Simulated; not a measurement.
# CH3S2 at 8 levels of theory: results, times and hardware

CH3S2 (SMILES S=C[SH2+]) has 6 atoms, and is taken here with a charge of +1 and with spin multiplicity 1. A run at the CCSD(T)/def2-QZVPP level (276 basis functions) needed 2.5 min, on 4 threads of an Intel Xeon at 2.5 GHz (Skylake/Cascade Lake). Every run below took under five minutes.

Neighbour distances: C–S 1.57 to 1.88 Å, S–H 1.35 Å, C–H 1.09 Å. Single points, run with an electronic-structure code. Each one ran with 4 threads of an Intel Xeon at 2.5 GHz (Skylake/Cascade Lake).

| Method | Basis | Energy (hartree) | Correlation energy (hartree) | Wall time | Notes |
| --- | --- | --- | --- | --- | --- |
| LDA | def2-TZVPP | −832.87387 | – | 2.9 s |  |
| PBE-D4 | def2-TZVPP | −835.60400 | – | 5.2 s |  |
| r²SCAN-D4 | def2-TZVPP | −835.91075 | – | 7.7 s |  |
| B3LYP-D4 | def2-TZVPP | −836.03232 | – | 7.4 s |  |
| PBE0-D4 | def2-SVP (65 functions) | −835.33971 | – | 2.4 s |  |
| ωB97M-V | def2-TZVPP | −835.92193 | – | 12 s |  |
| B2PLYP | def2-TZVPP | −835.69985 | – | 10 s | 11 frozen orbitals |
| CCSD(T) | def2-TZVPP | −834.95786 | −0.57394 | 27 s | 11 frozen orbitals |
| CCSD(T) | def2-QZVPP (276 functions) | −835.01807 | −0.60980 | 2.5 min | 11 frozen orbitals |

No ratio to PBE-D4/def2-TZVPP is drawn for the higher levels, because of different settings or possibly different loads on the hosts.

The CCSD(T)/def2-QZVPP run was launched with `dft run input.yaml --threads 4 --pin off --max-ram 10240MiB --backend cpu --events-out ev --progress --plain --runs-dir out`.

Times are wall-clock times, each measured once on a host shared with other jobs, which makes it rough. The program was a development build of December 2026, and later builds may differ in speed. Unless noted, its times include a search for a lower state from other starts. Results belong to these settings; their convergence is not shown here.
